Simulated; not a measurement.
# MgScPd2: results and run times by method

The system is a crystal of composition MgScPd2. A relaxation of cell and atoms at the r²SCAN level (4 atoms, 12×12×12 k mesh) took 87 s, on 1 thread of an Arm Neoverse V1. Every run below took under five minutes.

Starting cell: 4 atoms, space group Fm-3m, edges of 4.575 Å, angles of 60°, 16.92 Å³ per atom. Relaxations of cell and atoms, computed with an electronic-structure code. Settings: a 12×12×12 k mesh; no spin polarisation.

| Method | Basis | Relaxed volume (Å³/atom) | Gap (eV) | Wall time | Hardware |
| --- | --- | --- | --- | --- | --- |
| PBE | PAW, 420 eV | 17.27 | none | 28 s | 1 thread, Arm Neoverse V2 |
| r²SCAN | PAW, 500 eV | 16.86 | none | 87 s | 1 thread, Arm Neoverse V1 |

No ratio is drawn from the two times, since the runs differ in hardware and settings.

The r²SCAN run was launched with `dft run input.yaml --threads 1 --pin off --max-ram 2560MiB --backend cpu --events-out ev --progress --plain --runs-dir out`.

Times are wall-clock times, each measured once on a host shared with other jobs, which makes it rough. The times of the program are those of a development build of December 2026. The results hold for the settings shown, and need not be converged.
